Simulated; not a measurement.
# How long does B3LYP take for C2HFMgO?

C2HFMgO has 6 atoms, and is taken here with a charge of +2 and with spin multiplicity 1. A run at the B3LYP-D4/def2-TZVP level (162 basis functions) finished in 11 s, on 1 thread of an Arm Neoverse N1.

Neighbour distances include: Mg–O 1.72 Å, C–F 1.33 Å, C–O 1.20 Å, C–C 1.40 Å. Single point with forces, run with an electronic-structure code. Settings: def2-TZVP (162 functions). B3LYP-D4 took 11 s on 1 thread of an Arm Neoverse N1. Result: energy −451.22069 hartree.

Another geometry was used too. Neighbour distances include: Mg–O 1.66 Å, C–F 1.31 Å, C–O 1.23 Å, C–C 1.36 Å. Single point with forces, computed with an electronic-structure code. Settings: def2-TZVP (162 functions). LDA took 2.7 s on 1 thread of an Arm Neoverse V1. Result: energy −448.37950 hartree.

The B3LYP-D4 run was launched with `dft run input.yaml --threads 1 --pin off --max-ram 2560MiB --backend cpu --events-out ev --progress --plain --runs-dir out`.

Each time is the wall time of a single run on a shared host, where other jobs can slow it. The program was a development build of December 2026, and later builds may differ in speed. Unless noted, its times include a search for a lower state from other starts. The results hold for the settings shown, and need not be converged.
